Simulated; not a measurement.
# What PBE and PBE0 cost for C36H14S12

C36H14S12 (SMILES c1cc2sc(-c3cc4sc(-c5cc6sc(-c7cc8sc(-c9cc%10sc(-c%11cc%12sccc%12s%11)cc%10s9)cc8s7)cc6s5)cc4s3)cc2s1) has 62 atoms, and is taken here as neutral and with spin multiplicity 3, which need not be its ground state. A run at the PBE0-D4/def2-SVP level (790 basis functions) needed 35 s, on one NVIDIA H100 GPU and 5 threads of an AMD EPYC 7R13 (Zen 3). Every run below took under a minute.

Neighbour distances: C–S 1.74 to 1.77 Å, C–C 1.38 to 1.44 Å, C–H 1.10 Å. Single points, run with an electronic-structure code. Settings: def2-SVP (790 functions); unrestricted; no search from other starts; density fitting. Each one ran with one NVIDIA H100 GPU and 5 threads of an AMD EPYC 7R13 (Zen 3).

| Method | Energy (hartree) | Wall time | Notes |
| --- | --- | --- | --- |
| PBE-D4 | −6152.47898 | 23 s | started from an earlier run |
| PBE0-D4 | −6152.88966 | 35 s |  |

No cost ratio is given, since the runs differ in settings.

The PBE0-D4 run was launched with `dft run in.yaml --threads 5 --pin off --events-out ev --progress --plain --max-ram 66560MiB --backend cuda --devices 0, --max-vram 37GiB`.

Times are wall-clock times, each measured once on a shared host, where other jobs can slow it. Other jobs may have used the GPU too. The times of the program are those of a development build of December 2026. The results hold for the settings shown, and need not be converged.
